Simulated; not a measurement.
# The cost of calculations on CoC64

The system is a supercell of composition CoC64. A run at the HSE06 level (65 atoms, 1×1×1 shifted k mesh) needed 2.3 min, on 7 threads of an Arm Neoverse V2. Every run below took under five minutes.

Cell: 65 atoms, edges of 7.108 Å, angles of 90°, 5.52 Å³ per atom. Single points with forces and populations, computed with an electronic-structure code. Settings: spin-polarised.

| Method | Basis | k mesh | Gap (eV) | Largest force (eV/Å) | Net moment (μB) | Wall time | Hardware | Notes |
| --- | --- | --- | --- | --- | --- | --- | --- | --- |
| PBE | PAW, 420 eV | 1×1×1 shifted | 0.58 | 0.112 | 1.00 | 3.6 s | 1 × NVIDIA H100 + 2 threads, AMD EPYC 7R13 (Zen 3) | symmetry off; also analysis of states |
| PBEsol | PAW, 420 eV | 2×2×2 shifted | 0.39 | 0.268 | 1.00 | 5.6 s | 1 × NVIDIA H100 + 2 threads, AMD EPYC 7R13 (Zen 3) | also stress |
| r²SCAN | PAW, 500 eV | 1×1×1 shifted | 0.91 | 0.366 | 1.00 | 7.4 s | 1 × NVIDIA H100 + 2 threads, AMD EPYC 7R13 (Zen 3) | symmetry off; also analysis of states |
| HSE06 | PAW, 420 eV | 1×1×1 shifted | – | 0.541 | – | 2.3 min | 7 threads, Arm Neoverse V2 | symmetry off; also analysis of states |
| HSE06 | PAW, 420 eV | 1×1×1 | – | 0.579 | – | 18 s | 1 × NVIDIA H100 + 2 threads, AMD EPYC 7R13 (Zen 3) | also analysis of states |

No ratio to PBE is drawn for r²SCAN, HSE06 (CPU) or HSE06 (GPU), since the runs differ in hardware or settings. At one k point in this cell, the results of HSE06 (CPU) and HSE06 (GPU) may be off.

The HSE06 (GPU) run was launched with `dft run in.yaml --threads 2 --pin off --max-ram 20900MiB --runs-dir r --events-out ev --progress --plain --backend cuda --devices 0, --max-vram 18GiB`.

Times are wall-clock times, each measured once on a shared host, where other jobs can slow it. Other jobs may have used the GPU too. The times of the program are those of a development build of December 2026. With spin, its times can include a search for a lower state. Gaps lie between the cell's highest filled and lowest empty level on the k mesh. The 1×1×1 mesh is coarse, and a denser one would cost more. The results hold for the settings shown, and need not be converged.
